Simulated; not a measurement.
Timings for HfIF3: PBE0 and B2PLYP

HfIF3 has 5 atoms, and is taken here with a charge of +1 and with spin multiplicity 2. A run at the B2PLYP/def2-TZVP level (183 basis functions) finished in 93 s, on 4 threads of an Arm Neoverse V2. Every run below took under five minutes.

Neighbour distances: Hf–I 2.71 Å, Hf–F 1.90 Å. Single point, run with an electronic-structure code. Settings: def2-TZVPD (222 functions); unrestricted; core potential. PBE0 took 86 s on 2 threads of an Intel Xeon Platinum 8488C (Sapphire Rapids). Result: energy −645.05597 hartree.

Another geometry was used too. Neighbour distances: Hf–I 2.71 Å, Hf–F 1.89 Å. Single point with forces, run with an electronic-structure code. Settings: def2-TZVP (183 functions); unrestricted; core potential. B2PLYP (7 frozen orbitals) took 93 s on 4 threads of an Arm Neoverse V2. Result: energy −644.91064 hartree.

The B2PLYP/def2-TZVP run was launched with:
    dft run in.yaml --threads 4 --pin off --events-out ev --progress --plain --max-ram 10444MiB

Each time is the wall time of a single run on a host shared with other jobs, which makes it rough. The program was a development build of December 2026, and later builds may differ in speed. Unless noted, its times include a search for a lower state from other starts. The results hold for the settings shown, and need not be converged.
